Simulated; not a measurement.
What PBE and HSE06 cost for Zr7SiO15

The system is a supercell of composition Zr7SiO15. A run at the HSE06 level (23 atoms, 1×1×1 shifted k mesh) needed 7.4 s, on 8 threads of an Intel Xeon Platinum 8488C (Sapphire Rapids). Every run below took under ten seconds.

Cell: 23 atoms, edges of 7.358 Å, angles of 121°, 121° and 88.2°, 12.05 Å³ per atom. Single points with forces, computed with an electronic-structure code. Settings: no spin polarisation. Each run used 8 threads of an Intel Xeon Platinum 8488C (Sapphire Rapids).

Method  Basis                         k mesh         Gap (eV)  Largest force (eV/Å)  Wall time
PBE     PAW (an earlier set), 420 eV  2×2×2 shifted  1.80      0.482                 2.4 s
r²SCAN  PAW (an earlier set), 500 eV  1×1×1 shifted  2.12      0.307                 1.3 s
HSE06   PAW (an earlier set), 420 eV  1×1×1 shifted  2.93      0.358                 7.4 s

No ratio to PBE is drawn for r²SCAN or HSE06, since the runs differ in settings.

The HSE06 run was launched with:
    dft run input.yaml --threads 8 --pin off --max-ram 18841MiB --backend cpu --events-out ev --progress --plain --runs-dir out

Each time is the wall time of a single run on a shared host, where other jobs can slow it. The times of the program are those of a development build of December 2026. Gaps lie between the cell's highest filled and lowest empty level on the k mesh. The 1×1×1 mesh is coarse, and a denser one would cost more. Results belong to these settings; their convergence is not shown here.
